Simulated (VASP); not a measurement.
# Cs2GaAs2 at 2 levels of theory: results, times and hardware

The system is a crystal of composition Cs2GaAs2. A run at the HSE06 level (10 atoms, 2×2×2 k mesh) needed 19 min in VASP, with 1 MPI rank on an Intel Xeon.

Cell: 10 atoms, space group Ibam, edges of 6.373, 8.691 and 8.691 Å, angles of 69.1°, 111.5° and 68.5°, 34.30 Å³ per atom. Single points with forces and stress, computed with VASP 6.6.1. Settings: no spin polarisation.
- PBE (plane waves to 520 eV with PAW (As, Cs_sv, Ga_d); 5×5×5 mesh): 13 min with 1 MPI rank on an AMD EPYC (Zen 5); no gap, pressure 5.2 GPa, largest force 1.873 eV/Å
- HSE06 (plane waves to 400 eV with PAW (As, Cs_sv, Ga_d); 2×2×2 mesh; PRECFOCK = Fast): 19 min with 1 MPI rank on an Intel Xeon; no gap, pressure 4.6 GPa, largest force 1.755 eV/Å

No ratio is drawn from the two times, since the runs differ in hardware and settings. The forces show that the atoms are well away from equilibrium. The time of HSE06 includes a first step with PBE, which took 82 s.

Each step of the HSE06 run was launched with `mpirun -np 1 vasp_std > vasp.out`.

Each time is the wall time of a single run on a shared host, where other jobs can slow it. The 2×2×2 mesh is coarse, and a denser one would cost more. The results hold for the settings shown, and need not be converged.
